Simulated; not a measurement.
# The cost of calculations on C2H4BrCl

C2H4BrCl (SMILES ClCCBr) has 8 atoms, and is taken here as neutral and with spin multiplicity 1. A run at the CCSD(T)/def2-SVP level (98 basis functions) took 17 s, on 1 thread of an Arm Neoverse V1.

Neighbour distances: C–Br 1.97 Å, C–Cl 1.81 Å, C–C 1.51 Å, C–H 1.10 Å. Single points, run with an electronic-structure code. Each run used 1 thread of an Arm Neoverse V1.

| Method | Basis | Energy (hartree) | Correlation energy (hartree) | HOMO–LUMO gap (eV) | Dipole (D) | Wall time | Notes |
| --- | --- | --- | --- | --- | --- | --- | --- |
| PBE0 | def2-TZVPD (213 functions) | −3112.47864 | – | 7.54 | 0.05 | 19 s | also forces |
| MP2 | def2-TZVPP (208 functions) | −3110.83874 | −0.81326 | – | – | 11 s | 16 frozen orbitals |
| CCSD(T) | def2-SVP (98 functions) | −3110.16694 | −0.70564 | – | – | 17 s | 16 frozen orbitals |

No ratio to PBE0/def2-TZVPD is drawn for MP2/def2-TZVPP or CCSD(T)/def2-SVP, since the runs differ in settings.

Another geometry was used too. Neighbour distances: C–Br 1.95 Å, C–Cl 1.79 Å, C–C 1.51 Å, C–H 1.09 Å. Single point, run with an electronic-structure code. Settings: def2-SVP (98 functions); no search from other starts. r²SCAN-D4 took 3.6 s on 1 thread of an Arm Neoverse V1. Result: energy −3112.37620 hartree.

The CCSD(T)/def2-SVP run was launched with `dft run input.yaml --threads 1 --pin off --max-ram 2610MiB --events-out events.jsonl --progress --plain --runs-dir runs`.

Times are wall-clock times, each measured once on a shared host, where other jobs can slow it. The program was a development build of December 2026, and later builds may differ in speed. Unless noted, its times include a search for a lower state from other starts. Results belong to these settings; their convergence is not shown here.
